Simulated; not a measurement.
C2H5ClIn: results and run times by method

C2H5ClIn (SMILES [CH2][In]([CH3])[Cl]) has 9 atoms, and is taken here as neutral and with spin multiplicity 2. A run at the CCSD(T)/def2-SVP level (97 basis functions) finished in 18 s, on 4 threads of an Arm Neoverse V1. Every run below took under a minute.

Neighbour distances: In–Cl 2.36 Å, In–C 2.10 to 2.13 Å, C–H 1.09 Å. Single points, run with an electronic-structure code. Settings: unrestricted. Each run used 4 threads of an Arm Neoverse V1.

Method      Basis                       Energy (hartree)  Correlation energy (hartree)  Dipole (D)  Wall time  Notes
LDA         def2-TZVPP (224 functions)  −727.00803        –                             –           1.9 s      core potential
revPBE-D4   def2-TZVPP (224 functions)  −729.54417        –                             –           3.5 s      core potential
B97M-V      def2-TZVPP (224 functions)  −729.47054        –                             –           17 s       core potential
r²SCAN-D4   def2-TZVPP (224 functions)  −729.58255        –                             3.64        9.0 s      core potential; also forces
HF          STO-3G (51 functions)       −6215.24161       –                             –           0.45 s
HSE06-D4    def2-TZVPP (224 functions)  −729.32649        –                             –           7.0 s      core potential
PBE0-D4     def2-TZVPP (224 functions)  −729.34099        –                             –           6.5 s      core potential
r²SCAN0-D4  def2-TZVPP (224 functions)  −729.54025        –                             –           11 s       core potential
PBE-QIDH    def2-TZVPP (224 functions)  −729.03704        –                             –           8.5 s      11 frozen orbitals; core potential
MP2         def2-TZVPP (224 functions)  −728.20467        −0.79637                      –           6.0 s      11 frozen orbitals; core potential
RPA@PBE     def2-TZVPP (224 functions)  −728.63468        −1.27865                      –           11 s       11 frozen orbitals; core potential
CCSD(T)     def2-SVP (97 functions)     −727.69426        −0.54167                      –           18 s       11 frozen orbitals; core potential

No ratio to LDA/def2-TZVPP is drawn for the higher levels, because of different settings or searches for a lower state.

The CCSD(T)/def2-SVP run was launched with:
    dft run in.yaml --threads 4 --pin off --events-out ev --progress --plain --max-ram 10444MiB

Each time is the wall time of a single run on a shared host, where other jobs can slow it. The times of the program are those of a development build of December 2026. Unless noted, its times include a search for a lower state from other starts. The results hold for the settings shown, and need not be converged.
